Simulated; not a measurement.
# The cost of calculations on B2O

B2O has 3 atoms, and is taken here with a charge of +1 and with spin multiplicity 2. A run at the CCSDT(Q)/cc-pVTZ level (90 basis functions) took 66 s, on one NVIDIA H100 GPU and 2 threads of an AMD EPYC 7R13 (Zen 3). Every run below took under five minutes.

Neighbour distances: B–O 1.21 Å, B–B 1.62 Å. Single points, computed with an electronic-structure code. Settings: cc-pVTZ (90 functions).

| Method | Energy (hartree) | Correlation energy (hartree) | Wall time | Hardware | Notes |
| --- | --- | --- | --- | --- | --- |
| LDA | −123.38198 | – | 12 s | 1 × NVIDIA H100 + 2 threads, AMD EPYC 7R13 (Zen 3) | unrestricted |
| PBE | −124.32907 | – | 11 s | 1 × NVIDIA H100 + 2 threads, AMD EPYC 7R13 (Zen 3) | unrestricted |
| r²SCAN | −124.41652 | – | 12 s | 1 × NVIDIA H100 + 2 threads, AMD EPYC 7R13 (Zen 3) | unrestricted; also forces |
| HF | −123.84123 | – | 2.1 s | 1 thread, AMD EPYC 7R13 (Zen 3) | unrestricted |
| B3LYP | −124.49047 | – | 13 s | 1 × NVIDIA H100 + 2 threads, AMD EPYC 7R13 (Zen 3) | unrestricted |
| PBE0 | −124.32618 | – | 13 s | 1 × NVIDIA H100 + 2 threads, AMD EPYC 7R13 (Zen 3) | unrestricted; also forces |
| ωB97M-V | −124.44305 | – | 11 s | 1 × NVIDIA H100 + 2 threads, AMD EPYC 7R13 (Zen 3) | unrestricted; also forces |
| B2PLYP | −124.39749 | – | 10 s | 1 × NVIDIA H100 + 2 threads, AMD EPYC 7R13 (Zen 3) | 3 frozen orbitals; unrestricted |
| RPA@PBE | −124.39978 | −0.59693 | 7.5 s | 1 × NVIDIA H100 + 2 threads, AMD EPYC 7R13 (Zen 3) | 3 frozen orbitals; unrestricted |
| CCSD(T) | −124.22530 | −0.38598 | 19 s | 1 × NVIDIA H100 + 2 threads, AMD EPYC 7R13 (Zen 3) | 3 frozen orbitals; restricted open-shell; also forces |
| CCSDT(Q) | −124.22841 | −0.38719 | 66 s | 1 × NVIDIA H100 + 2 threads, AMD EPYC 7R13 (Zen 3) | 3 frozen orbitals; unrestricted |

No ratio to PBE is drawn for the higher levels, because of different settings or searches for a lower state. The T1 diagnostic reaches 0.051, so coupled cluster is less dependable here than usual.

The CCSDT(Q) run was launched with `dft run in.yaml --threads 2 --pin off --events-out ev --progress --plain --max-ram 24576MiB --backend cuda --devices 0, --max-vram 18GiB`.

Times are wall-clock times, each measured once on a shared host, where other jobs can slow it. Other jobs may have used the GPU too. The times of the program are those of a development build of December 2026. Unless noted, its times include a search for a lower state from other starts. Results belong to these settings; their convergence is not shown here.
